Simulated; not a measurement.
# Timings for MgCrO4: PBE and r²SCAN

The system is a crystal of composition MgCrO4. A run at the r²SCAN level (12 atoms, 5×5×4 k mesh) finished in 9.1 s, on 4 threads of an Arm Neoverse V1. Every run below took under ten seconds.

Cell: 12 atoms, space group Cmcm, edges of 5.006, 5.006 and 6.147 Å, angles of 90°, 90° and 113.4°, 11.78 Å³ per atom. Single points with forces and stress, computed with an electronic-structure code. Settings: a 5×5×4 k mesh; no spin polarisation. Hardware for each run: 4 threads of an Arm Neoverse V1.

| Method | Basis | Gap (eV) | Pressure (GPa) | Largest force (eV/Å) | Wall time | Notes |
| --- | --- | --- | --- | --- | --- | --- |
| PBE | PAW (an earlier set), 420 eV | 2.24 | 0.5 | 1.807 | 6.7 s | also fields on a grid |
| r²SCAN | PAW (an earlier set), 500 eV | 2.47 | −5.1 | 2.354 | 9.1 s |  |

No cost ratio is given, since the runs differ in settings. The forces show that the atoms are well away from equilibrium.

The r²SCAN run was launched with `dft run input.yaml --threads 4 --pin off --max-ram 10240MiB --backend cpu --events-out ev --progress --plain --runs-dir out`.

Times are wall-clock times, each measured once on a host shared with other jobs, which makes it rough. The times of the program are those of a development build of December 2026. Gaps are read on the k mesh, which can miss the band edges. Results belong to these settings; their convergence is not shown here.
